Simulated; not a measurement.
# How long does HSE06 take for Ga27Sb26?

The system is a supercell of composition Ga27Sb26. A run at the HSE06 level (53 atoms, 1×1×1 shifted k mesh) finished in 49 s, on one NVIDIA H100 GPU and 4 threads of an AMD EPYC 7R13 (Zen 3). Every run below took under a minute.

Cell: 53 atoms, edges of 13.009 Å, angles of 60°, 29.37 Å³ per atom. Single points with forces, computed with an electronic-structure code. Settings: spin-polarised; total moment held. Hardware for each run: one NVIDIA H100 GPU and 4 threads of an AMD EPYC 7R13 (Zen 3).
- PBE (plane waves to 420 eV with PAW (an earlier set); 2×2×2 shifted mesh): 4.9 s; no gap, largest force 0.190 eV/Å, net moment 1.00 μB
- r²SCAN (plane waves to 500 eV with PAW (an earlier set); 1×1×1 shifted mesh): 4.1 s; gap 0.37 eV, largest force 0.238 eV/Å, net moment 1.00 μB
- HSE06 (plane waves to 420 eV with PAW (an earlier set); 1×1×1 shifted mesh): 49 s; largest force 0.230 eV/Å

No ratio to PBE is drawn for r²SCAN or HSE06, since the runs differ in settings. At one k point in this cell, the results of HSE06 may be off.

Each time is the wall time of a single run on a shared host, where other jobs can slow it. Other jobs may have used the GPU too. The program was a development build of December 2026, and later builds may differ in speed. With spin, its times can include a search for a lower state. Gaps lie between the cell's highest filled and lowest empty level on the k mesh. The results hold for the settings shown, and need not be converged.
